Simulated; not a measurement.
# Si4H7 at 11 levels of theory: results, times and hardware

Si4H7 (SMILES [SiH]1[SiH2][SiH2][SiH2]1) has 11 atoms, and is taken here as neutral and with spin multiplicity 2. A run at the CCSD(T)/def2-TZVPP level (266 basis functions) needed 6.9 min, on 4 threads of an AMD EPYC 9B45 (Zen 5). Every run below took under ten minutes.

Neighbour distances: Si–Si 2.32 to 2.36 Å, Si–H 1.49 Å. Single points, computed with an electronic-structure code. Settings: unrestricted. Each run used 4 threads of an AMD EPYC 9B45 (Zen 5).

| Method | Basis | Energy (hartree) | Correlation energy (hartree) | Dipole (D) | Wall time | Notes |
| --- | --- | --- | --- | --- | --- | --- |
| LDA | def2-TZVPP (266 functions) | −1157.47473 | – | – | 1.1 s |  |
| BLYP-D4 | def2-TZVPP (266 functions) | −1162.16014 | – | – | 1.8 s |  |
| B97M-V | def2-TZVPP (266 functions) | −1161.87620 | – | – | 6.0 s |  |
| r²SCAN-D4 | def2-TZVPP (266 functions) | −1162.06305 | – | 0.12 | 3.7 s | also forces |
| HSE06-D4 | def2-TZVPP (266 functions) | −1161.66212 | – | – | 4.7 s |  |
| PBE0-D4 | def2-TZVPP (266 functions) | −1161.68975 | – | – | 4.4 s |  |
| ωB97X-V | def2-TZVPP (266 functions) | −1161.97772 | – | – | 10 s |  |
| B2PLYP | def2-TZVPP (266 functions) | −1161.66501 | – | – | 7.0 s | 20 frozen orbitals |
| MP2 | def2-QZVPP (490 functions) | −1160.33603 | −0.50527 | – | 21 s | 20 frozen orbitals |
| RPA@PBE | def2-TZVPP (266 functions) | −1160.67344 | −0.94482 | – | 4.9 s | 20 frozen orbitals |
| CCSD(T) | def2-TZVPP (266 functions) | −1160.36425 | −0.56807 | – | 6.9 min | 20 frozen orbitals |

No ratio to LDA/def2-TZVPP is drawn for the higher levels, because of different settings or searches for a lower state.

The CCSD(T)/def2-TZVPP run was launched with `dft run in.yaml --threads 4 --pin off --events-out ev --progress --plain --max-ram 10444MiB`.

Each time is the wall time of a single run on a host shared with other jobs, which makes it rough. The times of the program are those of a development build of December 2026. Unless noted, its times include a search for a lower state from other starts. Results belong to these settings; their convergence is not shown here.
